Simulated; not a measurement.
Mg31BiO32: results and run times by method

The system is a supercell of composition Mg31BiO32 with a charge of +3 per cell. A run at the HSE06 level (64 atoms, 1×1×1 shifted k mesh) took 9.8 s, on one NVIDIA GB200 GPU and 8 threads of an Arm Neoverse V2. Every run below took under ten seconds.

Cell: 64 atoms, edges of 8.429 Å, angles of 90°, 9.36 Å³ per atom. Single point with forces, populations and analysis of states, run with an electronic-structure code. Settings: plane waves to 420 eV with PAW; a 1×1×1 shifted k mesh; no spin polarisation; symmetry off. HSE06 took 9.8 s on one NVIDIA GB200 GPU and 8 threads of an Arm Neoverse V2. Result: gap 3.35 eV, largest force 0.491 eV/Å.

Starting cell: 64 atoms, edges of 8.429 Å, angles of 90°, 9.36 Å³ per atom. Its atoms' positions may differ from those above. Relaxation of the atoms, run with an electronic-structure code. Further output: populations. Settings: plane waves to 420 eV with PAW; a 1×1×1 shifted k mesh; no spin polarisation; symmetry off. PBEsol took 4.2 s on one NVIDIA GB200 GPU and 8 threads of an Arm Neoverse V2. Result: gap 1.88 eV.

The HSE06 run was launched with:
    dft run in.yaml --threads 8 --pin off --max-ram 118750MiB --runs-dir r --events-out ev --progress --plain --backend cuda --devices 0, --max-vram 170GiB

Times are wall-clock times, each measured once on a shared host, where other jobs can slow it. Other jobs may have used the GPU too. The times of the program are those of a development build of December 2026. Gaps lie between the cell's highest filled and lowest empty level on the k mesh. The 1×1×1 mesh is coarse, and a denser one would cost more. The results hold for the settings shown, and need not be converged.
